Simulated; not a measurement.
Si2H5O2Br at 2 levels of theory: results, times and hardware

Si2H5O2Br (SMILES O[SiH3].[H][O+]=[Si-]Br) has 10 atoms, and is taken here as neutral and with spin multiplicity 1. A run at the r²SCAN-D4/def2-SVP level (121 basis functions) needed 8.4 s, on 2 threads of an AMD EPYC (Zen 3). Every run below took under ten seconds.

Neighbour distances: Si–Br 2.30 Å, Si–O 1.60 to 1.62 Å, Si–H 1.45 to 1.47 Å, O–H 0.96 Å. No bond of normal length joins SiHOBr and SiH4O, which come within 2.58 Å. Single points, run with an electronic-structure code. Each run used 2 threads of an AMD EPYC (Zen 3).

Method     Basis                     Energy (hartree)  Wall time  Notes
r²SCAN-D4  def2-SVP (121 functions)  −3305.92323       8.4 s      no search from other starts
HF         STO-3G (51 functions)     −3266.48204       1.4 s

No ratio is drawn from the two times, since the runs differ in settings.

The r²SCAN-D4/def2-SVP run was launched with:
    dft run input.yaml --threads 2 --pin off --max-ram 4350MiB --events-out events.jsonl --progress --plain --runs-dir runs

Each time is the wall time of a single run on a shared host, where other jobs can slow it. The program was a development build of December 2026, and later builds may differ in speed. Unless noted, its times include a search for a lower state from other starts. The results hold for the settings shown, and need not be converged.
